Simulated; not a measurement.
# The cost of calculations on C2H9GaGeO

C2H9GaGeO (SMILES [CH3][Ga]([GeH3])[CH2]O) has 14 atoms, and is taken here as neutral and with spin multiplicity 1. A run at the CCSD(T)/def2-SVP level (151 basis functions) took 77 s, on 2 threads of an Arm Neoverse V2. Every run below took under five minutes.

Neighbour distances include: Ga–Ge 2.47 Å, Ga–C 1.99 to 2.00 Å, C–O 1.42 Å, Ge–H 1.55 Å. Single points, computed with an electronic-structure code. Hardware for each run: 2 threads of an Arm Neoverse V2.
- MP2 (def2-TZVPP, 315 functions; 21 frozen orbitals): 15 s; energy −4155.58957 hartree, correlation energy −1.09015 hartree
- CCSD(T) (def2-SVP, 151 functions; 21 frozen orbitals): 77 s; energy −4154.79660 hartree, correlation energy −0.99267 hartree

No ratio is drawn from the two times, since the runs differ in settings.

Another geometry was used too. Neighbour distances include: Ga–Ge 2.45 Å, Ga–C 2.06 to 2.07 Å, C–O 1.45 Å, Ge–H 1.51 to 1.52 Å. Single point, run with an electronic-structure code. Settings: def2-SVP (151 functions); no search from other starts. r²SCAN-D4 took 4.2 s on 2 threads of an Arm Neoverse V2. Result: energy −4157.94967 hartree, HOMO–LUMO gap 4.31 eV.

The CCSD(T)/def2-SVP run was launched with `dft run input.yaml --threads 2 --pin off --max-ram 5220MiB --events-out events.jsonl --progress --plain --runs-dir runs`.

Times are wall-clock times, each measured once on a host shared with other jobs, which makes it rough. The program was a development build of December 2026, and later builds may differ in speed. Unless noted, its times include a search for a lower state from other starts. The results hold for the settings shown, and need not be converged.
